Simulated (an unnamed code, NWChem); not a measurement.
# Si2H6SO2: results and run times by method

Si2H6SO2 (SMILES O[SiH](O)S[SiH3]) has 11 atoms, and is taken here as neutral and with spin multiplicity 1. A run at the CCSD(T)/def2-TZVPP level (272 basis functions) needed 44 s in the unnamed code, on 4 threads of an Intel Xeon 6975P-C (Granite Rapids).

Neighbour distances: Si–S 2.12 to 2.14 Å, Si–O 1.64 Å, Si–H 1.48 Å, O–H 0.96 Å. Single points, run with the unnamed code. Each one ran with 4 threads of an Intel Xeon 6975P-C (Granite Rapids).

| Method | Basis | Energy (hartree) | Correlation energy (hartree) | HOMO–LUMO gap (eV) | Dipole (D) | Wall time | Notes |
| --- | --- | --- | --- | --- | --- | --- | --- |
| PBE-D4 | def2-TZVPP (272 functions) | −1130.86395 | – | 5.62 | 1.48 | 1.6 s | also forces |
| r²SCAN-D4 | def2-TZVPP (272 functions) | −1131.34614 | – | 6.36 | 1.52 | 2.8 s | also forces |
| B3LYP-D4 | def2-TZVPP (272 functions) | −1131.57326 | – | 7.19 | 1.45 | 3.1 s | also forces |
| PBE0-D4 | def2-TZVPP (272 functions) | −1130.95728 | – | 7.70 | – | 2.1 s |  |
| ωB97X-V | def2-TZVPP (272 functions) | −1131.29273 | – | 12.01 | – | 5.5 s |  |
| B2PLYP | def2-TZVPP (272 functions) | −1131.03008 | – | – | – | 3.5 s | 17 frozen orbitals |
| MP2 | def2-QZVPP (504 functions) | −1129.90517 | −0.97975 | – | – | 14 s | 17 frozen orbitals |
| CCSD(T) | def2-TZVPP (272 functions) | −1129.87596 | −0.98766 | – | – | 44 s | 17 frozen orbitals |

With matching settings and hardware, r²SCAN-D4/def2-TZVPP took about 1.7 times as long as PBE-D4/def2-TZVPP, and B3LYP-D4/def2-TZVPP about 1.9 times. No ratio to PBE-D4/def2-TZVPP is drawn for the other higher levels, since the runs differ in settings.

Neighbour distances: Si–S 2.12 to 2.14 Å, Si–O 1.64 Å, Si–H 1.48 Å, O–H 0.96 Å. Single points, computed with NWChem 7.3.0. Each run used 1 thread of an Intel Xeon 6975P-C (Granite Rapids).

| Method | Basis | Energy (hartree) | HOMO–LUMO gap (eV) | Dipole (D) | Notes |
| --- | --- | --- | --- | --- | --- |
| SVWN5 | def2-SVP (112 functions) | −1126.15537 | 5.69 | 1.82 | also forces |
| HF | def2-SVP (112 functions) | −1128.33424 | 14.37 | 1.78 | also forces |
| PBE0 | def2-SVP (112 functions) | −1130.39915 | 8.04 | 1.79 | also forces |
| B2PLYP | STO-3G (43 functions) | −1117.38974 | – | – | 17 frozen orbitals |

The CCSD(T)/def2-TZVPP run was launched with `dft run in.yaml --threads 4 --pin off --events-out ev --progress --plain --max-ram 10444MiB`.

Each time is the wall time of a single run on a shared host, where other jobs can slow it. The times of the unnamed code are those of a development build of December 2026. Unless noted, its times include a search for a lower state from other starts. Results belong to these settings; their convergence is not shown here.
